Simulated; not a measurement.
# AlHO: results and run times by method

AlHO has 3 atoms, and is taken here as neutral and with spin multiplicity 3, which need not be its ground state. A run at the FIC-NEVPT4(SD)(8,6)/6-31G level (24 basis functions) needed 1.2 s, on 1 thread of an AMD EPYC 7R43 (Zen 3). Every run below took under a minute.

Neighbour distances: Al–O 1.59 Å, Al–H 1.57 Å. Single points, run with an electronic-structure code.

| Method | Basis | Energy (hartree) | Correlation energy (hartree) | Wall time | Hardware | Notes |
| --- | --- | --- | --- | --- | --- | --- |
| BLYP | cc-pVDZ (37 functions) | −318.07314 | – | 6.0 s | 1 thread, Arm Neoverse V2 | unrestricted |
| PBE | cc-pVDZ (37 functions) | −317.85774 | – | 5.5 s | 1 thread, Arm Neoverse V2 | unrestricted |
| r²SCAN | cc-pVDZ (37 functions) | −318.01412 | – | 10 s | 1 thread, Arm Neoverse V2 | unrestricted |
| HF | cc-pVDZ (37 functions) | −317.22915 | – | 1.4 s | 1 thread, Arm Neoverse V2 | unrestricted |
| B3LYP | cc-pVDZ (37 functions) | −318.10228 | – | 3.1 s | 1 thread, Arm Neoverse V2 | unrestricted |
| PBE0 | cc-pVDZ (37 functions) | −317.88311 | – | 2.9 s | 1 thread, Arm Neoverse V2 | unrestricted |
| ωB97M-V | cc-pVDZ (37 functions) | −318.04104 | – | 10 s | 1 thread, Arm Neoverse V2 | unrestricted |
| B2PLYP | cc-pVDZ (37 functions) | −317.89558 | – | 3.3 s | 1 thread, Arm Neoverse V2 | 6 frozen orbitals; unrestricted |
| MP2 | 6-31G (24 functions) | −317.27842 | −0.11705 | 1.2 s | 1 thread, AMD EPYC 7R43 (Zen 3) | no frozen orbitals; unrestricted; also forces |
| RPA@PBE | cc-pVDZ (37 functions) | −317.56867 | −0.35799 | 7.0 s | 1 thread, Arm Neoverse V2 | 6 frozen orbitals; unrestricted |
| FIC-NEVPT4(SD)(8,6) | 6-31G (24 functions) | −317.28931 | – | 1.2 s | 1 thread, AMD EPYC 7R43 (Zen 3) | restricted open-shell; no search from other starts; density fitting |

No ratio to PBE/cc-pVDZ is drawn for the higher levels, because of different hardware or settings or searches for a lower state.

The FIC-NEVPT4(SD)(8,6)/6-31G run was launched with `dft run in.yaml --threads 1 --pin off --events-out ev --progress --plain --max-ram 2393MiB`.

Each time is the wall time of a single run on a host shared with other jobs, which makes it rough. The program was a development build of December 2026, and later builds may differ in speed. Unless noted, its times include a search for a lower state from other starts. The results hold for the settings shown, and need not be converged.
